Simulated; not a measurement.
CH3Br2 at 12 levels of theory: results, times and hardware

CH3Br2 has 6 atoms, and is taken here with a charge of −1 and with spin multiplicity 1. A run at the CCSD(T)/def2-TZVPPD level (202 basis functions) finished in 1.9 min, on 4 threads of an Arm Neoverse V1. Every run below took under five minutes.

Neighbour distances: C–Br 1.98 Å, C–H 1.08 Å. No bond of normal length joins Br and CH3Br, which come within 3.11 Å. The geometry need not be a minimum. Single points, computed with an electronic-structure code. Each run used 4 threads of an Arm Neoverse V1.

Method     Basis                        Energy (hartree)  Correlation energy (hartree)  HOMO–LUMO gap (eV)  Wall time  Notes
BLYP-D4    def2-TZVPPD (202 functions)  −5188.37042       –                             –                   2.2 s
PBE-D4     def2-TZVPPD (202 functions)  −5187.50601       –                             –                   1.9 s
B97M-V     def2-TZVPPD (202 functions)  −5187.40991       –                             –                   7.5 s
r²SCAN-D4  def2-TZVPPD (202 functions)  −5188.28008       –                             –                   3.5 s
HF         STO-3G (44 functions)        −5128.35453       –                             –                   0.15 s
B3LYP-D4   def2-TZVPPD (202 functions)  −5188.40799       –                             –                   2.7 s
PBE0-D4    def2-TZVPPD (202 functions)  −5187.69131       –                             4.38                2.6 s
ωB97M-V    def2-TZVPPD (202 functions)  −5188.01967       –                             –                   8.0 s
B2PLYP     def2-TZVPPD (202 functions)  −5187.53152       –                             –                   4.4 s      19 frozen orbitals
MP2        def2-QZVPPD (358 functions)  −5186.04352       −1.39790                      –                   14 s       19 frozen orbitals
RPA@PBE    def2-TZVPPD (202 functions)  −5185.66500       −1.16170                      –                   4.3 s      19 frozen orbitals
CCSD(T)    def2-TZVPPD (202 functions)  −5185.34886       −0.80254                      –                   1.9 min    19 frozen orbitals

On like hardware and at like settings, B2PLYP/def2-TZVPPD took about 2.4 times as long as PBE-D4/def2-TZVPPD, RPA@PBE/def2-TZVPPD about 2.3 times and CCSD(T)/def2-TZVPPD about 61 times. No ratio to PBE-D4/def2-TZVPPD is drawn for MP2/def2-QZVPPD, since the runs differ in settings.

The CCSD(T)/def2-TZVPPD run was launched with:
    dft run in.yaml --threads 4 --pin off --events-out ev --progress --plain --max-ram 9574MiB

Times are wall-clock times, each measured once on a host shared with other jobs, which makes it rough. The program was a development build of December 2026, and later builds may differ in speed. Unless noted, its times include a search for a lower state from other starts. The results hold for the settings shown, and need not be converged.
